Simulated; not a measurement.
# C5H5BFP at 3 levels of theory: results, times and hardware

C5H5BFP (SMILES Bc1ccc(F)cp1) has 13 atoms, and is taken here as neutral and with spin multiplicity 1. A run at the CCSD(T)/def2-SVP level (141 basis functions) needed 38 s, on 2 threads of an Intel Xeon Platinum 8259CL (Cascade Lake).

Neighbour distances include: C–P 1.75 to 1.77 Å, C–F 1.34 Å, C–C 1.40 to 1.42 Å, B–C 1.54 Å. Single points, computed with an electronic-structure code. Each run used 2 threads of an Intel Xeon Platinum 8259CL (Cascade Lake).
- MP2 (def2-TZVPP, 329 functions; 12 frozen orbitals): 22 s; energy −658.47935 hartree, correlation energy −1.26997 hartree
- CCSD(T) (def2-SVP, 141 functions; 12 frozen orbitals): 38 s; energy −657.84461 hartree, correlation energy −1.11464 hartree

No cost ratio is given, since the runs differ in settings.

Another geometry was used too. Neighbour distances include: C–P 1.73 to 1.76 Å, C–F 1.35 Å, C–C 1.37 to 1.40 Å, B–C 1.54 Å. Single point, run with an electronic-structure code. Settings: def2-SVP (141 functions); no search from other starts. r²SCAN-D4 took 3.0 s on 2 threads of an Intel Xeon Platinum 8259CL (Cascade Lake). Result: energy −659.01318 hartree, HOMO–LUMO gap 3.78 eV.

The CCSD(T)/def2-SVP run was launched with `dft run input.yaml --threads 2 --pin off --max-ram 5220MiB --events-out events.jsonl --progress --plain --runs-dir runs`.

Times are wall-clock times, each measured once on a shared host, where other jobs can slow it. The program was a development build of December 2026, and later builds may differ in speed. Unless noted, its times include a search for a lower state from other starts. Results belong to these settings; their convergence is not shown here.
